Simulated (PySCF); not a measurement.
# C2Cl2F6Si at 2 levels of theory: results, times and hardware

C2Cl2F6Si (SMILES FC(F)(F)[Si](Cl)(Cl)C(F)(F)F) has 11 atoms, and is taken here as neutral and with spin multiplicity 1. An NMR calculation at the B3LYP/pcSseg-1 level (208 basis functions) needed 32 s in PySCF, on 1 thread of an Arm Neoverse V1. Every run below took under a minute.

Neighbour distances: Si–Cl 2.03 Å, Si–C 1.93 Å, C–F 1.33 to 1.34 Å. NMR calculations, computed with PySCF 2.14.0 (with in-house routines). Settings: pcSseg-1 (208 functions); density fitting. Each run used 1 thread of an Arm Neoverse V1.
- B3LYP: 32 s; mean C shielding 48.0 ppm, HOMO–LUMO gap 8.56 eV
- PBE0 (also field gradients and fields on a grid): 43 s; mean C shielding 55.5 ppm, HOMO–LUMO gap 8.98 eV

No cost ratio is given, since the runs differ in settings.

Each time is the wall time of a single run on a shared host, where other jobs can slow it. Results belong to these settings; their convergence is not shown here.
